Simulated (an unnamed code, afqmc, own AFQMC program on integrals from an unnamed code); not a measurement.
# What PBE cost for GeO

GeO has 2 atoms, and is taken here with a charge of −1 and with spin multiplicity 4, which need not be its ground state.

Neighbour distances: Ge–O 1.69 Å. Single points, computed with the unnamed code.

| Method | Basis | Energy (hartree) | Correlation energy (hartree) | Wall time | Hardware | Notes |
| --- | --- | --- | --- | --- | --- | --- |
| PBE | aug-cc-pVDZ (59 functions) | −2151.72409 | – | 11 s | 1 thread, Arm Neoverse V1 | unrestricted |
| r²SCAN | aug-cc-pVDZ (59 functions) | −2152.06468 | – | 12 s | 1 thread, Arm Neoverse V1 | unrestricted |
| HF | aug-cc-pVDZ (59 functions) | −2150.14036 | – | 4.5 s | 1 thread, Arm Neoverse V1 | unrestricted |
| B3LYP | aug-cc-pVDZ (59 functions) | −2152.15331 | – | 7.0 s | 1 thread, Arm Neoverse V1 | unrestricted |
| PBE0 | aug-cc-pVDZ (59 functions) | −2151.76667 | – | 8.0 s | 1 thread, Arm Neoverse V1 | unrestricted |
| ωB97M-V | aug-cc-pVDZ (59 functions) | −2151.97173 | – | 15 s | 1 thread, Arm Neoverse V1 | unrestricted |
| B2PLYP | aug-cc-pVDZ (59 functions) | −2151.62350 | – | 12 s | 1 thread, Arm Neoverse V1 | 15 frozen orbitals; unrestricted |
| MP2 | aug-cc-pVDZ (59 functions) | −2150.35303 | −0.21267 | 5.5 s | 1 thread, Arm Neoverse V1 | 15 frozen orbitals; unrestricted; no search from other starts; also forces |
| RPA@PBE | aug-cc-pVDZ (59 functions) | −2150.50623 | −0.42727 | 17 s | 1 thread, Arm Neoverse V1 | 15 frozen orbitals; unrestricted |
| RPA@PBE | aug-cc-pVTZ (105 functions) | −2150.69431 | −0.52931 | 14 s | 1 × NVIDIA H100 + 2 threads, AMD EPYC 7R13 (Zen 3) | 15 frozen orbitals; unrestricted |
| BCCD(T) | def2-mTZVP (60 functions) | −2167.63101 | −0.24783 | 14 s | 1 thread, Arm Neoverse V1 | 15 frozen orbitals; restricted open-shell; scalar-relativistic; also forces |

No ratio to PBE/aug-cc-pVDZ is drawn for the higher levels, because of different hardware or settings or searches for a lower state. The highest filled level lies above zero in at least one run, where the extra charge is then held only by the finite basis.

Another geometry was used too. Neighbour distances: Ge–O 1.85 Å. Single point, computed with afqmc (an in-house AFQMC program). Settings: aug-cc-pVTZ (105 functions); unrestricted; 11 correlated electrons; integrals made beforehand. AFQMC/HF (phaseless, with the HF trial state; statistical error 0.98 millihartree) result: energy −2150.55743 hartree.

The AFQMC/HF/aug-cc-pVTZ run was launched with `afqmc ham --method phaseless --trial hf --walkers 600 --populations 10 --least-time 40 --time-step 0.005 --steps-per-block 20 --equilibration-blocks 112 --max-blocks 4000 --target-error 0.001 --factor-cut 1e-05 --start spin_pure --seed 8884 --taylor-order 6`.

Each time is the wall time of a single run on a host shared with other jobs, which makes it rough. Other jobs may have used the GPU too. The times of the unnamed code are those of a development build of December 2026. Unless noted, its times include a search for a lower state from other starts. Results belong to these settings; their convergence is not shown here.
